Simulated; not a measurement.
# C4H5Ga at 2 levels of theory: results, times and hardware

C4H5Ga has 10 atoms, and is taken here as neutral and with spin multiplicity 1. A run at the r²SCAN-D4/def2-SVP level (113 basis functions) took 1.3 s, on 2 threads of an Intel Xeon Platinum 8488C (Sapphire Rapids).

Neighbour distances: Ga–C 2.05 to 2.44 Å, C–C 1.33 to 1.47 Å, Ga–H 1.64 Å, C–H 1.08 Å. Single points, run with an electronic-structure code. Each run used 2 threads of an Intel Xeon Platinum 8488C (Sapphire Rapids).

| Method | Basis | Energy (hartree) | Wall time | Notes |
| --- | --- | --- | --- | --- |
| r²SCAN-D4 | def2-SVP (113 functions) | −2079.73136 | 1.3 s | no search from other starts |
| HF | STO-3G (43 functions) | −2053.26826 | 0.24 s |  |

No ratio is drawn from the two times, since the runs differ in settings.

The r²SCAN-D4/def2-SVP run was launched with `dft run input.yaml --threads 2 --pin off --max-ram 4350MiB --events-out events.jsonl --progress --plain --runs-dir runs`.

Times are wall-clock times, each measured once on a host shared with other jobs, which makes it rough. The program was a development build of December 2026, and later builds may differ in speed. Unless noted, its times include a search for a lower state from other starts. Results belong to these settings; their convergence is not shown here.
